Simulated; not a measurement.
# Cs2PbSnBr6: results and run times by method

The system is a periodic cell of composition Cs2PbSnBr6. A run at the r²SCAN level (40 atoms, 1×1×1 shifted k mesh) finished in 2.5 min, on 2 threads of an AMD EPYC 7R13 (Zen 3). Every run below took under five minutes.

Starting cell: 40 atoms, edges of 11.632 Å, angles of 90°, 39.34 Å³ per atom. Relaxation of the atoms and part of the cell, run with an electronic-structure code. Further output: populations. Settings: plane waves to 420 eV with PAW; a 1×1×1 shifted k mesh; no spin polarisation; symmetry off. PBEsol took 2.0 min on one NVIDIA H100 GPU and 2 threads of an AMD EPYC 7R13 (Zen 3). Result: relaxed volume 38.31 Å³/atom, gap 2.58 eV.

Another cell: 40 atoms, space group P-1, edges of 11.529 Å, angles of 90°, 38.31 Å³ per atom. Single point with forces, populations and analysis of states, computed with an electronic-structure code. Settings: plane waves to 500 eV with PAW; a 1×1×1 shifted k mesh; no spin polarisation; symmetry off. r²SCAN took 2.5 min on 2 threads of an AMD EPYC 7R13 (Zen 3). Result: gap 2.88 eV, largest force 0.053 eV/Å.

The r²SCAN run was launched with `dft run in.yaml --threads 2 --pin off --max-ram 30400MiB --runs-dir r --events-out ev --progress --plain`.

Each time is the wall time of a single run on a shared host, where other jobs can slow it. Other jobs may have used the GPU too. The times of the program are those of a development build of December 2026. Gaps are read on the k mesh, which can miss the band edges. Results belong to these settings; their convergence is not shown here.
